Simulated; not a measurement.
# What PBE and PBE0 cost for C8HClCo2O6

C8HClCo2O6 has 18 atoms, and is taken here with a charge of −1 and with spin multiplicity 2. A run at the PBE0-D4/def2-TZVP level (567 basis functions) took 9.0 s, on one NVIDIA H100 GPU and 2 threads of an AMD EPYC 7R13 (Zen 3).

Neighbour distances include: Co–Co 2.47 Å, Co–C 1.77 to 1.96 Å, C–Cl 1.71 Å, C–O 1.16 Å. Single points, run with an electronic-structure code. Settings: def2-TZVP (567 functions); unrestricted; no search from other starts; density fitting. Each one ran with one NVIDIA H100 GPU and 2 threads of an AMD EPYC 7R13 (Zen 3).

| Method | Energy (hartree) | Wall time | Notes |
| --- | --- | --- | --- |
| PBE-D4 | −3981.73488 | 4.8 s | started from an earlier run |
| PBE0-D4 | −3981.58312 | 9.0 s |  |

No ratio is drawn from the two times, since the runs differ in settings. The highest filled level lies above zero in at least one run, where the extra charge is then held only by the finite basis.

The PBE0-D4 run was launched with `dft run in.yaml --threads 2 --pin off --events-out ev --progress --plain --max-ram 22528MiB --backend cuda --devices 0, --max-vram 18GiB`.

Times are wall-clock times, each measured once on a shared host, where other jobs can slow it. Other jobs may have used the GPU too. The program was a development build of December 2026, and later builds may differ in speed. Results belong to these settings; their convergence is not shown here.
